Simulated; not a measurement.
# What LDA and CCSD(T) cost for GaSi2NH6

GaSi2NH6 has 10 atoms, and is taken here as neutral and with spin multiplicity 1. A run at the CCSD(T)/def2-TZVPP level (247 basis functions) needed 2.7 min, on 4 threads of an Arm Neoverse V1.

Neighbour distances include: Ga–Si 2.41 to 2.90 Å, Ga–N 1.86 Å, Si–Si 2.35 Å, Si–N 1.74 Å. Single points, run with an electronic-structure code. Hardware for each run: 4 threads of an Arm Neoverse V1.

| Method | Basis | Energy (hartree) | Correlation energy (hartree) | HOMO–LUMO gap (eV) | Dipole (D) | Wall time | Notes |
| --- | --- | --- | --- | --- | --- | --- | --- |
| LDA | def2-TZVPP (247 functions) | −2556.44183 | – | 3.68 | – | 1.7 s |  |
| revPBE-D4 | def2-TZVPP (247 functions) | −2562.01615 | – | 3.83 | – | 2.6 s |  |
| B97M-V | def2-TZVPP (247 functions) | −2561.74820 | – | 4.08 | – | 11 s |  |
| r²SCAN-D4 | def2-TZVPP (247 functions) | −2562.17818 | – | 4.18 | 1.02 | 6.5 s | also forces |
| HSE06-D4 | def2-TZVPP (247 functions) | −2561.69852 | – | 4.76 | – | 4.5 s |  |
| PBE0-D4 | def2-TZVPP (247 functions) | −2561.71593 | – | 5.52 | – | 4.1 s |  |
| r²SCANh-D4 | def2-TZVPP (247 functions) | −2562.16104 | – | 4.81 | – | 7.0 s |  |
| B2PLYP | def2-TZVPP (247 functions) | −2561.61489 | – | – | – | 10 s | 20 frozen orbitals |
| MP2 | def2-QZVPP (466 functions) | −2560.15028 | −0.96406 | – | – | 28 s | 20 frozen orbitals |
| RPA@PBE | def2-TZVPP (247 functions) | −2560.21731 | −1.16808 | – | – | 7.0 s | 20 frozen orbitals |
| CCSD(T) | def2-TZVPP (247 functions) | −2559.87942 | −0.75382 | – | – | 2.7 min | 20 frozen orbitals |

On like hardware and at like settings, B2PLYP/def2-TZVPP took about 5.9 times as long as LDA/def2-TZVPP, RPA@PBE/def2-TZVPP about 4.1 times and CCSD(T)/def2-TZVPP about 94 times. No ratio to LDA/def2-TZVPP is drawn for r²SCAN-D4/def2-TZVPP or MP2/def2-QZVPP, since the runs differ in settings.

The CCSD(T)/def2-TZVPP run was launched with `dft run in.yaml --threads 4 --pin off --events-out ev --progress --plain --max-ram 10444MiB`.

Each time is the wall time of a single run on a shared host, where other jobs can slow it. The times of the program are those of a development build of December 2026. Unless noted, its times include a search for a lower state from other starts. The results hold for the settings shown, and need not be converged.
